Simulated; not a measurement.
# The cost of calculations on H2SO4

H2SO4 (SMILES [O-][O+](O)SO) has 7 atoms, and is taken here as neutral and with spin multiplicity 1. A run at the r²SCAN-D4/def2-SVP level (84 basis functions) finished in 2.5 s, on 1 thread of an Arm Neoverse V1. Every run below took under ten seconds.

Neighbour distances: S–O 1.59 to 1.91 Å, O–O 1.26 to 1.57 Å, O–H 0.97 Å. Single points, run with an electronic-structure code. Each run used 1 thread of an Arm Neoverse V1.
- r²SCAN-D4 (def2-SVP, 84 functions; no search from other starts): 2.5 s; energy −699.47140 hartree
- HF (STO-3G, 31 functions): 0.20 s; energy −689.40311 hartree

No ratio is drawn from the two times, since the runs differ in settings.

The r²SCAN-D4/def2-SVP run was launched with `dft run input.yaml --threads 1 --pin off --max-ram 2610MiB --events-out events.jsonl --progress --plain --runs-dir runs`.

Times are wall-clock times, each measured once on a host shared with other jobs, which makes it rough. The program was a development build of December 2026, and later builds may differ in speed. Unless noted, its times include a search for a lower state from other starts. Results belong to these settings; their convergence is not shown here.
